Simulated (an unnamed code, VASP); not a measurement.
# PdCd: results and run times by method

The system is a crystal of composition PdCd. A relaxation of cell and atoms at the r²SCAN level (2 atoms, 7×7×7 k mesh) finished in 1.8 min in VASP, with 1 MPI rank on an AMD EPYC 9R45 (Zen 5).

Starting cell: 2 atoms, space group Fm-3m, edges of 3.804 Å, angles of 60°, 19.45 Å³ per atom. Relaxation of cell and atoms, computed with VASP 6.6.1. Settings: plane waves to 600 eV with PAW (Cd, Pd); a 7×7×7 k mesh; no spin polarisation. r²SCAN took 1.8 min with 1 MPI rank on an AMD EPYC 9R45 (Zen 5). Result: relaxed volume 19.63 Å³/atom, no gap.

The time of r²SCAN includes a first step with PBE, which took 6.7 s.

Starting cell: 2 atoms, space group Fm-3m, edges of 3.793 Å, angles of 60°, 19.29 Å³ per atom. Relaxation of cell and atoms, run with the unnamed code. Settings: plane waves to 420 eV with PAW; a 6×6×6 k mesh; no spin polarisation. PBE result: relaxed volume 20.31 Å³/atom, no gap.

Each step of the r²SCAN run was launched with `mpirun -np 1 vasp_std > vasp.out`.

Times are wall-clock times, each measured once on a host shared with other jobs, which makes it rough. The results hold for the settings shown, and need not be converged.
